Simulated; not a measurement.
# The cost of calculations on C3H2Na

C3H2Na has 6 atoms, and is taken here with a charge of −1 and with spin multiplicity 1. A run at the r²SCAN-D4/def2-SVPD level (94 basis functions) needed 1.4 s, on 1 thread of an Intel Xeon 6975P-C (Granite Rapids). Every run below took under ten seconds.

Neighbour distances: Na–C 2.32 to 2.60 Å, C–C 1.27 to 1.34 Å, Na–H 1.66 Å, C–H 1.11 Å. Single points, run with an electronic-structure code. Hardware for each run: 1 thread of an Intel Xeon 6975P-C (Granite Rapids).

| Method | Basis | Energy (hartree) | Wall time | Notes |
| --- | --- | --- | --- | --- |
| r²SCAN-D4 | def2-SVPD (94 functions) | −277.38140 | 1.4 s | no search from other starts |
| HF | STO-3G (26 functions) | −272.77274 | 0.10 s |  |

No ratio is drawn from the two times, since the runs differ in settings.

The r²SCAN-D4/def2-SVPD run was launched with `dft run input.yaml --threads 1 --pin off --max-ram 2610MiB --events-out events.jsonl --progress --plain --runs-dir runs`.

Each time is the wall time of a single run on a host shared with other jobs, which makes it rough. The times of the program are those of a development build of December 2026. Unless noted, its times include a search for a lower state from other starts. Results belong to these settings; their convergence is not shown here.
